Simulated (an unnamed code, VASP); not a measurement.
# Timings for KZnCl3: PBE, HSE06 and more

The system is a crystal of composition KZnCl3. A run at the HSE06 level (5 atoms, 4×4×4 k mesh) needed 23 min in VASP, with 1 MPI rank on an Intel Xeon.

Cell: 5 atoms, space group Pm-3m, edges of 4.900 Å, angles of 90°, 23.53 Å³ per atom. Single points, run with VASP 6.6.1. Settings: a 4×4×4 k mesh; no spin polarisation.

| Method | Basis | Gap (eV) | Pressure (GPa) | Wall time | Hardware | Notes |
| --- | --- | --- | --- | --- | --- | --- |
| PBE | PAW (Cl, K_sv, Zn), 500 eV | 1.62 | 1.6 | 31 s | 1 MPI rank, Intel Xeon Platinum 8481C (Sapphire Rapids) |  |
| r²SCAN | PAW (Cl, K_sv, Zn), 550 eV | 2.27 | 0.1 | 1.9 min | 1 MPI rank, AMD EPYC (Zen 5) |  |
| HSE06 | PAW (Cl, K_sv, Zn), 520 eV | 3.09 | 0.9 | 23 min | 1 MPI rank, Intel Xeon | PRECFOCK = Fast; also fields on a grid |

No ratio to PBE is drawn for r²SCAN or HSE06, since the runs differ in hardware and settings. The times of r²SCAN and HSE06 include a first step with PBE, which took 24 s and 27 s.

Starting cell: 5 atoms, space group Pm-3m, edges of 4.866 Å, angles of 90°, 23.04 Å³ per atom. Relaxation of cell and atoms, run with the unnamed code. Further output: fields on a grid. Settings: plane waves to 500 eV with PAW; a 6×6×6 k mesh; no spin polarisation; r²SCAN+rVV10. Result: relaxed volume 23.08 Å³/atom, gap 2.32 eV.

Each step of the HSE06 run was launched with `mpirun -np 1 vasp_std > vasp.out`.

Each time is the wall time of a single run on a host shared with other jobs, which makes it rough. Gaps are read on the k mesh, which can miss the band edges. Results belong to these settings; their convergence is not shown here.
